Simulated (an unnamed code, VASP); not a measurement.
# Timings for B4Sb3As: PBE, HSE06 and more

The system is a crystal of composition B4Sb3As. A run at the HSE06 level (8 atoms, 4×4×4 k mesh) finished in 2.6 min in the unnamed code, on 4 threads of an Arm Neoverse V2.

Cell: 8 atoms, space group Amm2, edges of 3.635, 6.295 and 6.295 Å, angles of 70.5°, 90° and 90°, 16.98 Å³ per atom. Single points with forces, stress and bands on a path, computed with the unnamed code. Settings: no spin polarisation. Hardware for each run: 4 threads of an Arm Neoverse V2.

| Method | Basis | k mesh | Gap (eV) | Pressure (GPa) | Largest force (eV/Å) | Wall time | Notes |
| --- | --- | --- | --- | --- | --- | --- | --- |
| PBE | PAW, 420 eV | 8×4×4 | 0.74 | 1.5 | 0.048 | 15 s | also fields on a grid |
| r²SCAN | PAW, 500 eV | 8×4×4 | 0.86 | 0.0 | 0.004 | 17 s | also fields on a grid |
| HSE06 | PAW, 420 eV | 4×4×4 | 1.27 | −1.3 | 0.030 | 2.6 min |  |
| PBE0 | PAW, 420 eV | 4×4×4 | 1.94 | −1.5 | 0.034 | 2.8 min |  |

No ratio to PBE is drawn for r²SCAN, HSE06 or PBE0, since the runs differ in settings.

Starting cell: 8 atoms, space group Amm2, edges of 3.652, 6.323 and 6.323 Å, angles of 70.5°, 90° and 90°, 17.21 Å³ per atom. Relaxation of cell and atoms, run with VASP 6.6.1. Settings: plane waves to 550 eV with PAW (As, B, Sb); a 6×4×4 k mesh; no spin polarisation; r²SCAN. Result: relaxed volume 17.04 Å³/atom, gap 0.86 eV.

r²SCAN includes a first relaxation with PBE.

The HSE06 run was launched with `dft run input.yaml --threads 4 --pin off --max-ram 6451MiB --backend cpu --events-out ev --progress --plain --runs-dir out`.

Each time is the wall time of a single run on a shared host, where other jobs can slow it. The unnamed code was a development build of December 2026, and later builds may differ in speed. Gaps are read on the k mesh, which can miss the band edges. The results hold for the settings shown, and need not be converged.
